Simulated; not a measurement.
What PBE and PBE0 cost for AlNH5OF

AlNH5OF has 9 atoms, and is taken here as neutral and with spin multiplicity 1. A geometry optimisation at the PBE0/6-31G* level (74 basis functions) finished in 20 s, on 1 thread of an AMD EPYC 9R45 (Zen 5).

Neighbour distances at the start include: Al–F 1.66 Å, Al–N 1.77 Å, Al–H 1.57 Å, O–H 0.97 to 0.99 Å. No bond of normal length joins AlNH3F and H2O, which come within 1.87 Å. Geometry optimisation, computed with an electronic-structure code. Settings: 6-31G* (74 functions). PBE0 took 20 s on 1 thread of an AMD EPYC 9R45 (Zen 5). Result: energy −474.99822 hartree, dipole 3.95 D.

Neighbour distances at the start include: Al–F 1.70 Å, Al–N 1.78 Å, Al–H 1.58 Å, O–H 0.98 to 0.99 Å. No bond of normal length joins AlNH3F and H2O, which come within 2.12 Å. Geometry optimisation, computed with an electronic-structure code. Settings: def2-SVP (85 functions). PBE took 13 s on 2 threads of an AMD EPYC 9R45 (Zen 5). Result: energy −474.74575 hartree, dipole 3.01 D.

The PBE0/6-31G* run was launched with:
    dft run input.yaml --threads 1 --pin off --max-ram 2048MiB --backend cpu --events-out ev --progress --plain --runs-dir out

Times are wall-clock times, each measured once on a host shared with other jobs, which makes it rough. The times of the program are those of a development build of December 2026. Unless noted, its times include a search for a lower state from other starts. Results belong to these settings; their convergence is not shown here.
